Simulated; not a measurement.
# What LDA and r²SCAN cost for W16C15

The system is a supercell of composition W16C15. A run at the r²SCAN level (31 atoms, 2×2×3 k mesh) took 15 s, on 8 threads of an Intel Xeon Platinum 8375C (Ice Lake). Every run below took under a minute.

Cell: 31 atoms, edges of 8.158, 8.158 and 5.844 Å, angles of 69°, 69° and 76.7°, 10.86 Å³ per atom. Single points with forces, computed with an electronic-structure code. Settings: a 2×2×3 k mesh; no spin polarisation. Each run used 8 threads of an Intel Xeon Platinum 8375C (Ice Lake).

| Method | Basis | Gap (eV) | Largest force (eV/Å) | Wall time |
| --- | --- | --- | --- | --- |
| LDA | PAW (an earlier set), 420 eV | none | 0.213 | 6.0 s |
| PBEsol | PAW (an earlier set), 420 eV | none | 0.111 | 8.0 s |
| r²SCAN | PAW (an earlier set), 500 eV | none | 0.142 | 15 s |

No ratio to LDA is drawn for r²SCAN, since the runs differ in settings.

The r²SCAN run was launched with `dft run input.yaml --threads 8 --pin off --max-ram 18841MiB --backend cpu --events-out ev --progress --plain --runs-dir out`.

Times are wall-clock times, each measured once on a shared host, where other jobs can slow it. The times of the program are those of a development build of December 2026. Results belong to these settings; their convergence is not shown here.
